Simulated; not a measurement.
# How long does HSE06 take for Y15SiO24?

The system is a supercell of composition Y15SiO24 with a charge of −1 per cell. A run at the HSE06 level (40 atoms, 1×1×1 shifted k mesh) needed 53 s, on 8 threads of an Arm Neoverse V2, building on an earlier run. Every run below took under a minute.

Cell: 40 atoms, edges of 9.229 Å, angles of 109.5°, 15.13 Å³ per atom. Single points with forces, run with an electronic-structure code. Settings: a 1×1×1 shifted k mesh; no spin polarisation. Each run used 8 threads of an Arm Neoverse V2.
- LDA (plane waves to 420 eV with PAW (an earlier set)): 5.7 s; gap 1.98 eV, largest force 0.340 eV/Å
- PBE (plane waves to 550 eV with PAW (an earlier set)): 7.7 s; gap 2.14 eV, largest force 0.031 eV/Å
- r²SCAN (plane waves to 500 eV with PAW (an earlier set)): 8.5 s; gap 2.36 eV, largest force 0.438 eV/Å
- HSE06 (plane waves to 420 eV with PAW (an earlier set); started from an earlier run; also populations and analysis of states): 53 s; gap 3.11 eV, largest force 0.452 eV/Å

No ratio to PBE is drawn for r²SCAN or HSE06, since the runs differ in settings. The gap is 1.13 eV wider with HSE06 than with LDA.

The HSE06 run was launched with `dft run input.yaml --threads 8 --pin off --max-ram 18841MiB --backend cpu --events-out ev --progress --plain --runs-dir out`.

Times are wall-clock times, each measured once on a shared host, where other jobs can slow it. The program was a development build of December 2026, and later builds may differ in speed. Gaps lie between the cell's highest filled and lowest empty level on the k mesh. The 1×1×1 mesh is coarse, and a denser one would cost more. Results belong to these settings; their convergence is not shown here.
